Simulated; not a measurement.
The cost of calculations on LiSO2

LiSO2 has 4 atoms, and is taken here with a charge of +1 and with spin multiplicity 1. A run at the CCSD(T)/def2-TZVPPD level (153 basis functions) took 7.5 s, on 2 threads of an Arm Neoverse V2. Every run below took under ten seconds.

Neighbour distances: S–O 1.42 to 1.46 Å, Li–O 1.83 Å. Single points, computed with an electronic-structure code. Each run used 2 threads of an Arm Neoverse V2.

Method     Basis                        Energy (hartree)  Correlation energy (hartree)  HOMO–LUMO gap (eV)  Wall time  Notes
PBE-D4     def2-TZVPPD (153 functions)  −555.70583        –                             –                   1.4 s
revPBE-D4  def2-TZVPPD (153 functions)  −555.93270        –                             –                   1.2 s
B97M-V     def2-TZVPPD (153 functions)  −555.91418        –                             –                   4.4 s
r²SCAN-D4  def2-TZVPPD (153 functions)  −555.94041        –                             –                   2.8 s
HF         STO-3G (24 functions)        −547.89123        –                             –                   0.10 s
HSE06-D4   def2-TZVPPD (153 functions)  −555.70800        –                             –                   1.7 s
PBE0-D4    def2-TZVPPD (153 functions)  −555.72214        –                             6.35                1.9 s
ωB97M-V    def2-TZVPPD (153 functions)  −555.97827        –                             –                   6.5 s
B2PLYP     def2-TZVPPD (153 functions)  −555.82216        –                             –                   3.2 s      7 frozen orbitals
MP2        def2-QZVPPD (246 functions)  −555.34116        −0.73324                      –                   4.4 s      7 frozen orbitals
CCSD(T)    def2-TZVPPD (153 functions)  −555.30416        −0.71610                      –                   7.5 s      7 frozen orbitals

At the same numerical settings on the same kind of machine, ωB97M-V/def2-TZVPPD took about 4.7 times as long as PBE-D4/def2-TZVPPD, B2PLYP/def2-TZVPPD about 2.3 times and CCSD(T)/def2-TZVPPD about 5.4 times. No ratio to PBE-D4/def2-TZVPPD is drawn for MP2/def2-QZVPPD, since the runs differ in settings.

The CCSD(T)/def2-TZVPPD run was launched with:
    dft run in.yaml --threads 2 --pin off --events-out ev --progress --plain --max-ram 5222MiB

Each time is the wall time of a single run on a shared host, where other jobs can slow it. The times of the program are those of a development build of December 2026. Unless noted, its times include a search for a lower state from other starts. The results hold for the settings shown, and need not be converged.
